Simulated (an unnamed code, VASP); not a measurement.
What r²SCAN cost for YHSe

The system is a crystal of composition YHSe. A relaxation of cell and atoms at the r²SCAN+rVV10 level (6 atoms, 12×12×4 k mesh) finished in 64 min in VASP, with 1 MPI rank on an AMD EPYC (Zen 5).

Starting cell: 6 atoms, space group P6_3mc, edges of 3.920, 3.920 and 8.841 Å, angles of 90°, 90° and 120°, 19.61 Å³ per atom. Relaxation of cell and atoms, computed with VASP 6.6.1. Settings: plane waves to 550 eV with PAW (H, Se, Y_sv); a 12×12×4 k mesh; no spin polarisation. r²SCAN+rVV10 took 64 min with 1 MPI rank on an AMD EPYC (Zen 5). Result: relaxed volume 20.12 Å³/atom, gap 1.94 eV.

The time of r²SCAN+rVV10 includes a first relaxation with PBE, which took 13 min.

Starting cell: 6 atoms, space group P1, edges of 3.920, 3.959 and 8.754 Å, angles of 90°, 90.8° and 120°, 19.62 Å³ per atom. Relaxation of cell and atoms, run with the unnamed code. Settings: plane waves to 420 eV with PAW; a 6×6×2 k mesh; no spin polarisation; PBEsol. Result: relaxed volume 19.60 Å³/atom, gap 1.48 eV.

Each step of the r²SCAN+rVV10 run was launched with:
    mpirun -np 1 vasp_std > vasp.out

Times are wall-clock times, each measured once on a host shared with other jobs, which makes it rough. The unnamed code was a development build of December 2026. Gaps are read on the k mesh, which can miss the band edges. Results belong to these settings; their convergence is not shown here.
